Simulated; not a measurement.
How long does CCSDT(Q) take for WN3?

WN3 has 4 atoms, and is taken here as neutral and with spin multiplicity 4, which need not be its ground state. A run at the CCSDT(Q)/def2-SVP level (74 basis functions) took 81 s, on one NVIDIA H100 GPU and 2 threads of an AMD EPYC 7R13 (Zen 3). Every run below took under five minutes.

Neighbour distances: W–N 1.74 to 1.89 Å. Single points, run with an electronic-structure code. Settings: def2-SVP (74 functions); unrestricted; core potential.

Method    Energy (hartree)  Correlation energy (hartree)  Wall time  Hardware                                            Notes
PBE       −230.92050        –                             8.5 s      1 thread, AMD EPYC 7R13 (Zen 3)
r²SCAN    −230.99383        –                             6.5 s      1 thread, AMD EPYC 7R13 (Zen 3)
HF        −229.43856        –                             11 s       1 thread, AMD EPYC 7R13 (Zen 3)
B3LYP     −231.05264        –                             3.5 s      1 thread, AMD EPYC 7R13 (Zen 3)
PBE0      −230.82749        –                             3.8 s      1 thread, AMD EPYC 7R13 (Zen 3)
ωB97M-V   −230.86300        –                             16 s       1 thread, AMD EPYC 7R13 (Zen 3)
B2PLYP    −230.67533        –                             28 s       1 thread, AMD EPYC 7R13 (Zen 3)                     7 frozen orbitals
RPA@PBE   −230.31220        −1.01208                      10 s       1 thread, AMD EPYC 7R13 (Zen 3)                     7 frozen orbitals
CCSD(T)   −230.07819        −0.63963                      33 s       1 thread, AMD EPYC 7R13 (Zen 3)                     7 frozen orbitals
CCSDT(Q)  −230.08868        −0.65011                      81 s       1 × NVIDIA H100 + 2 threads, AMD EPYC 7R13 (Zen 3)  7 frozen orbitals

No ratio to PBE is drawn for the higher levels, because of different hardware or searches for a lower state. ⟨S²⟩ of the unrestricted determinant reaches 5.08, against 3.75 for a pure spin state. CCSDT(Q) lies 10.49 millihartree below CCSD(T). The T1 diagnostic reaches 0.090, so coupled cluster is less dependable here than usual. A busy host probably lengthened the run of CCSDT(Q).

The CCSDT(Q) run was launched with:
    dft run in.yaml --threads 2 --pin off --events-out ev --progress --plain --max-ram 24576MiB --backend cuda --devices 0, --max-vram 18GiB

Times are wall-clock times, each measured once on a shared host, where other jobs can slow it. Other jobs may have used the GPU too. The program was a development build of December 2026, and later builds may differ in speed. Unless noted, its times include a search for a lower state from other starts. The results hold for the settings shown, and need not be converged.
